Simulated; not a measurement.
# C2H4FNaSn at 2 levels of theory: results, times and hardware

C2H4FNaSn has 9 atoms, and is taken here as neutral and with spin multiplicity 1. A run at the r²SCAN-D4/def2-SVP level (103 basis functions) finished in 2.0 s, on 2 threads of an Arm Neoverse V2.

Neighbour distances include: Na–Sn 2.94 Å, Sn–C 2.29 Å, Na–F 2.05 Å, Na–C 2.77 Å. Single points, computed with an electronic-structure code. Hardware for each run: 2 threads of an Arm Neoverse V2.

| Method | Basis | Energy (hartree) | Wall time | Notes |
| --- | --- | --- | --- | --- |
| r²SCAN-D4 | def2-SVP (103 functions) | −554.78635 | 2.0 s | no search from other starts; core potential |
| HF | STO-3G (55 functions) | −6298.26892 | 0.38 s |  |

No ratio is drawn from the two times, since the runs differ in settings.

The r²SCAN-D4/def2-SVP run was launched with `dft run input.yaml --threads 2 --pin off --max-ram 4350MiB --events-out events.jsonl --progress --plain --runs-dir runs`.

Times are wall-clock times, each measured once on a shared host, where other jobs can slow it. The program was a development build of December 2026, and later builds may differ in speed. Unless noted, its times include a search for a lower state from other starts. The results hold for the settings shown, and need not be converged.
